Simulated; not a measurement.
# CH3BOSe: results and run times by method

CH3BOSe (SMILES OBC=[Se]) has 7 atoms, and is taken here as neutral and with spin multiplicity 1. A geometry optimisation at the ωB97M-V/def2-SVP level (89 basis functions) finished in 70 s, on 1 thread of an AMD EPYC 7R13 (Zen 3). Every run below took under five minutes.

Neighbour distances at the start include: C–Se 1.78 Å, B–O 1.35 Å, B–C 1.59 Å, O–H 1.00 Å. Geometry optimisation, computed with an electronic-structure code. Settings: def2-SVP (89 functions). ωB97M-V took 70 s on 1 thread of an AMD EPYC 7R13 (Zen 3). Result: energy −2540.96635 hartree, dipole 0.95 D.

Neighbour distances at the start include: C–Se 1.77 Å, B–O 1.32 Å, B–C 1.58 Å, O–H 0.96 Å. Geometry optimisation, computed with an electronic-structure code. Settings: def2-SVP (89 functions). HF took 19 s on 1 thread of an Arm Neoverse V1. Result: energy −2538.61913 hartree, dipole 0.74 D.

The ωB97M-V run was launched with `dft run input.yaml --threads 1 --pin off --max-ram 2560MiB --backend cpu --events-out ev --progress --plain --runs-dir out`.

Times are wall-clock times, each measured once on a host shared with other jobs, which makes it rough. The program was a development build of December 2026, and later builds may differ in speed. Unless noted, its times include a search for a lower state from other starts. Results belong to these settings; their convergence is not shown here.
